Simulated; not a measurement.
# C6H15ClHfO3: results and run times by method

C6H15ClHfO3 (SMILES CC[O][Hf]([Cl])([O]CC)[O]CC) has 26 atoms, and is taken here as neutral and with spin multiplicity 1. A run at the CCSD(T)/def2-TZVPP level (587 basis functions) took 81 s, on one NVIDIA H100 GPU and 11 threads of an AMD EPYC 7R13 (Zen 3). Every run below took under five minutes.

Neighbour distances include: Hf–Cl 2.39 Å, Hf–O 1.91 Å, C–O 1.39 Å, C–C 1.51 Å. Single points, run with an electronic-structure code. Settings: core potential. Each run used one NVIDIA H100 GPU and 11 threads of an AMD EPYC 7R13 (Zen 3).

| Method | Basis | Energy (hartree) | Correlation energy (hartree) | HOMO–LUMO gap (eV) | Dipole (D) | Wall time | Notes |
| --- | --- | --- | --- | --- | --- | --- | --- |
| BLYP-D4 | def2-TZVPP (587 functions) | −971.89305 | – | 5.81 | – | 3.3 s |  |
| revPBE-D4 | def2-TZVPP (587 functions) | −971.91531 | – | 5.92 | – | 3.4 s |  |
| B97M-V | def2-TZVPP (587 functions) | −971.87955 | – | 6.30 | – | 4.2 s |  |
| r²SCAN-D4 | def2-TZVPP (587 functions) | −971.79121 | – | 6.62 | 3.92 | 4.3 s | also forces |
| CAM-B3LYP-D4 | def2-TZVPP (587 functions) | −971.83668 | – | 10.20 | – | 3.6 s |  |
| HSE06-D4 | def2-TZVPP (587 functions) | −971.33029 | – | 7.30 | – | 3.9 s |  |
| PBE0-D4 | def2-TZVPP (587 functions) | −971.36541 | – | 8.06 | – | 2.8 s |  |
| B2PLYP | def2-TZVPP (587 functions) | −971.44849 | – | – | – | 3.8 s | 14 frozen orbitals |
| MP2 | def2-QZVPP (1114 functions) | −970.49924 | −2.45545 | – | – | 7.0 s | 14 frozen orbitals |
| RPA@PBE | def2-TZVPP (587 functions) | −971.48816 | −3.62096 | – | – | 6.0 s | 14 frozen orbitals |
| CCSD(T) | def2-TZVPP (587 functions) | −970.44580 | −2.43721 | – | – | 81 s | 14 frozen orbitals |

No ratio to BLYP-D4/def2-TZVPP is drawn for the higher levels, because of different settings or a GPU on a shared host.

The CCSD(T)/def2-TZVPP run was launched with `dft run in.yaml --threads 11 --pin off --events-out ev --progress --plain --max-ram 174080MiB --backend cuda --devices 0, --max-vram 75GiB`.

Each time is the wall time of a single run on a shared host, where other jobs can slow it. The times of the program are those of a development build of December 2026. Unless noted, its times include a search for a lower state from other starts. Results belong to these settings; their convergence is not shown here.
